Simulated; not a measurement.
# What PBE and CCSD(T) cost for WS2O2

WS2O2 has 5 atoms, and is taken here with a charge of −2 and with spin multiplicity 1. A run at the CCSD(T)/def2-SVPD level (135 basis functions) took 28 s, on 4 threads of an Arm Neoverse V1, building on an earlier run.

Neighbour distances: W–S 2.29 Å, W–O 1.78 Å. Single points, computed with an electronic-structure code. Settings: no search from other starts; core potential; started from an earlier run. Each run used 4 threads of an Arm Neoverse V1.

| Method | Basis | Energy (hartree) | Correlation energy (hartree) | HOMO–LUMO gap (eV) | Wall time | Notes |
| --- | --- | --- | --- | --- | --- | --- |
| PBE-D4 | def2-TZVPD (215 functions) | −1013.84870 | – | 2.40 | 2.4 s |  |
| revPBE-D4 | def2-TZVPD (215 functions) | −1014.18338 | – | 2.28 | 2.7 s |  |
| B97M-V | def2-TZVPD (215 functions) | −1014.02248 | – | 2.64 | 13 s |  |
| r²SCAN-D4 | def2-TZVPD (215 functions) | −1014.19586 | – | 3.03 | 7.0 s | also forces |
| HF | def2-TZVPD (215 functions) | −1011.40845 | – | 6.98 | 2.5 s |  |
| B3LYP-D4 | def2-TZVPD (215 functions) | −1014.33690 | – | 3.40 | 6.5 s |  |
| HSE06-D4 | def2-TZVPD (215 functions) | −1013.79817 | – | 3.12 | 4.1 s |  |
| PBE0-D4 | def2-TZVPD (215 functions) | −1013.81944 | – | 3.75 | 4.1 s |  |
| MP2 | def2-TZVPD (215 functions) | −1012.72465 | −1.31618 | – | 3.7 s | 12 frozen orbitals |
| RPA@PBE | def2-TZVPD (215 functions) | −1013.18954 | −1.87298 | – | 8.0 s | 12 frozen orbitals |
| CCSD(T) | def2-SVPD (135 functions) | −1012.05780 | −1.11681 | – | 28 s | 12 frozen orbitals |

No ratio to PBE-D4/def2-TZVPD is drawn for the higher levels, because of different settings or a start from an earlier run. The highest filled level lies above zero in at least one run, where the extra charge is then held only by the finite basis.

The CCSD(T)/def2-SVPD run was launched with `dft run in.yaml --threads 4 --pin off --events-out ev --progress --plain --max-ram 3916MiB`.

Each time is the wall time of a single run on a host shared with other jobs, which makes it rough. The times of the program are those of a development build of December 2026. The results hold for the settings shown, and need not be converged.
